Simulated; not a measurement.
# The cost of calculations on Al3N3H12

Al3N3H12 has 18 atoms, and is taken here as neutral and with spin multiplicity 1. A run at the CCSD(T)/def2-SVP level (156 basis functions) needed 27 s, on 4 threads of an Arm Neoverse V1, building on an earlier run. Every run below took under a minute.

Neighbour distances: Al–N 1.96 Å, Al–H 1.59 to 1.60 Å, N–H 1.03 Å. Single points, computed with an electronic-structure code. Each one ran with 4 threads of an Arm Neoverse V1.

| Method | Basis | Energy (hartree) | Correlation energy (hartree) | HOMO–LUMO gap (eV) | Dipole (D) | Wall time | Notes |
| --- | --- | --- | --- | --- | --- | --- | --- |
| LDA | def2-TZVP (276 functions) | −894.45302 | – | 5.36 | – | 2.2 s | no search from other starts; started from an earlier run |
| PBE-D4 | def2-TZVP (276 functions) | −898.42810 | – | 5.52 | – | 3.8 s | no search from other starts; started from an earlier run |
| r²SCAN-D4 | def2-TZVP (276 functions) | −898.88641 | – | 6.31 | – | 8.5 s | no search from other starts; started from an earlier run |
| HF | 6-31G (90 functions) | −896.12335 | – | 13.57 | – | 0.65 s | no search from other starts |
| B3LYP-D4 | 6-31G (90 functions) | −898.91502 | – | 7.41 | – | 1.8 s | no search from other starts |
| PBE0-D4 | def2-TZVP (276 functions) | −898.52272 | – | 7.59 | 3.49 | 9.0 s | no search from other starts; started from an earlier run; also forces |
| r²SCAN0-D4 | def2-TZVP (276 functions) | −898.85523 | – | 8.08 | – | 11 s | no search from other starts; started from an earlier run |
| B2GP-PLYP | def2-mTZVPP (198 functions) | −898.34283 | – | – | – | 19 s | 18 frozen orbitals; unrestricted; density fitting; also forces |
| MP2 | def2-TZVP (276 functions) | −897.29166 | −0.90058 | – | – | 5.5 s | 18 frozen orbitals; no search from other starts; started from an earlier run |
| RPA@PBE | def2-TZVP (276 functions) | −897.87626 | −1.55982 | – | – | 10 s | 18 frozen orbitals; no search from other starts; started from an earlier run |
| CCSD(T) | def2-SVP (156 functions) | −896.80036 | −0.85203 | – | – | 27 s | 18 frozen orbitals; no search from other starts; started from an earlier run |

No ratio to PBE-D4/def2-TZVP is drawn for the higher levels, because of different settings or a start from an earlier run.

The CCSD(T)/def2-SVP run was launched with `dft run in.yaml --threads 4 --pin off --events-out ev --progress --plain --max-ram 4787MiB`.

Each time is the wall time of a single run on a host shared with other jobs, which makes it rough. The times of the program are those of a development build of December 2026. Unless noted, its times include a search for a lower state from other starts. The results hold for the settings shown, and need not be converged.
